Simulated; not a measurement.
# The cost of calculations on C6H5BrS

C6H5BrS (SMILES C=Cc1ccc(Br)s1) has 13 atoms, and is taken here as neutral and with spin multiplicity 1. A run at the r²SCAN-D4/def2-SVP level (159 basis functions) took 2.9 s, on 4 threads of an Arm Neoverse V1.

Neighbour distances: C–Br 1.88 Å, C–S 1.73 to 1.74 Å, C–C 1.33 to 1.44 Å, C–H 1.07 to 1.08 Å. Single points, run with an electronic-structure code. Each one ran with 4 threads of an Arm Neoverse V1.

| Method | Basis | Energy (hartree) | Wall time | Notes |
| --- | --- | --- | --- | --- |
| r²SCAN-D4 | def2-SVP (159 functions) | −3203.18597 | 2.9 s | no search from other starts |
| HF | STO-3G (62 functions) | −3165.12812 | 0.36 s |  |

No cost ratio is given, since the runs differ in settings.

The r²SCAN-D4/def2-SVP run was launched with `dft run input.yaml --threads 4 --pin off --max-ram 7830MiB --events-out events.jsonl --progress --plain --runs-dir runs`.

Times are wall-clock times, each measured once on a shared host, where other jobs can slow it. The times of the program are those of a development build of December 2026. Unless noted, its times include a search for a lower state from other starts. Results belong to these settings; their convergence is not shown here.
